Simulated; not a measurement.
How long does HSE06 take for MgAl15N15?

The system is a supercell of composition MgAl15N15. A run at the HSE06 level (31 atoms, 1×1×1 shifted k mesh) needed 14 s, on 8 threads of an Arm Neoverse V1. Every run below took under a minute.

Cell: 31 atoms, edges of 6.260, 6.260 and 10.035 Å, angles of 90°, 90° and 120°, 10.98 Å³ per atom. Single points with forces, computed with an electronic-structure code. Settings: no spin polarisation. Hardware for each run: 8 threads of an Arm Neoverse V1.

Method  Basis                         k mesh         Gap (eV)  Largest force (eV/Å)  Wall time
LDA     PAW (an earlier set), 420 eV  1×1×1 shifted  2.71      0.237                 1.8 s
PBE     PAW (an earlier set), 420 eV  2×2×2 shifted  2.79      0.303                 5.3 s
r²SCAN  PAW (an earlier set), 500 eV  1×1×1 shifted  3.19      0.207                 4.0 s
HSE06   PAW (an earlier set), 420 eV  1×1×1 shifted  3.81      0.246                 14 s

On like hardware and at like settings, HSE06 took about 8.0 times as long as LDA. No ratio to LDA is drawn for r²SCAN, since the runs differ in settings. The gap is 1.10 eV wider with HSE06 than with LDA.

The HSE06 run was launched with:
    dft run input.yaml --threads 8 --pin off --max-ram 18841MiB --backend cpu --events-out ev --progress --plain --runs-dir out

Each time is the wall time of a single run on a host shared with other jobs, which makes it rough. The program was a development build of December 2026, and later builds may differ in speed. Gaps lie between the cell's highest filled and lowest empty level on the k mesh. The 1×1×1 mesh is coarse, and a denser one would cost more. Results belong to these settings; their convergence is not shown here.
